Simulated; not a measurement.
# How long does r²SCAN take for CH2AlGaSi?

CH2AlGaSi (SMILES [Ga][Si]1=[CH][AlH]1) has 6 atoms, and is taken here as neutral and with spin multiplicity 1. A run at the r²SCAN-D4/def2-SVP level (92 basis functions) needed 1.9 s, on 2 threads of an Arm Neoverse V1.

Neighbour distances include: Ga–Si 2.53 Å, Al–Si 2.42 Å, Si–C 1.89 Å, Al–C 1.94 Å. Single points, run with an electronic-structure code. Each one ran with 2 threads of an Arm Neoverse V1.
- r²SCAN-D4 (def2-SVP, 92 functions; no search from other starts): 1.9 s; energy −2495.48274 hartree
- HF (STO-3G, 43 functions): 1.1 s; energy −2463.78985 hartree

No ratio is drawn from the two times, since the runs differ in settings.

The r²SCAN-D4/def2-SVP run was launched with `dft run input.yaml --threads 2 --pin off --max-ram 4350MiB --events-out events.jsonl --progress --plain --runs-dir runs`.

Times are wall-clock times, each measured once on a shared host, where other jobs can slow it. The program was a development build of December 2026, and later builds may differ in speed. Unless noted, its times include a search for a lower state from other starts. Results belong to these settings; their convergence is not shown here.
